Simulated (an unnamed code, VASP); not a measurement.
# RbCdH3: results and run times by method

The system is a crystal of composition RbCdH3. A run at the r²SCAN level (5 atoms, 6×6×6 k mesh) took 93 s in VASP, with 1 MPI rank on an Intel Xeon.

Cell: 5 atoms, space group Pm-3m, edges of 4.204 Å, angles of 90°, 14.86 Å³ per atom. Single point with forces and stress, run with the unnamed code. Settings: plane waves to 420 eV with PAW; a 4×4×4 k mesh; no spin polarisation; PBE. Result: no gap, pressure 0.2 GPa.

Another cell: 5 atoms, space group Pm-3m, edges of 4.306 Å, angles of 90°, 15.97 Å³ per atom. Single point with fields on a grid, run with VASP 6.6.1. Settings: plane waves to 550 eV with PAW (Cd, H, Rb_sv); a 6×6×6 k mesh; no spin polarisation. r²SCAN took 93 s with 1 MPI rank on an Intel Xeon. Result: no gap, pressure −3.1 GPa.

The time of r²SCAN includes a first step with PBE, which took 20 s.

Each step of the r²SCAN run was launched with `mpirun -np 1 vasp_std > vasp.out`.

Times are wall-clock times, each measured once on a shared host, where other jobs can slow it. The results hold for the settings shown, and need not be converged.
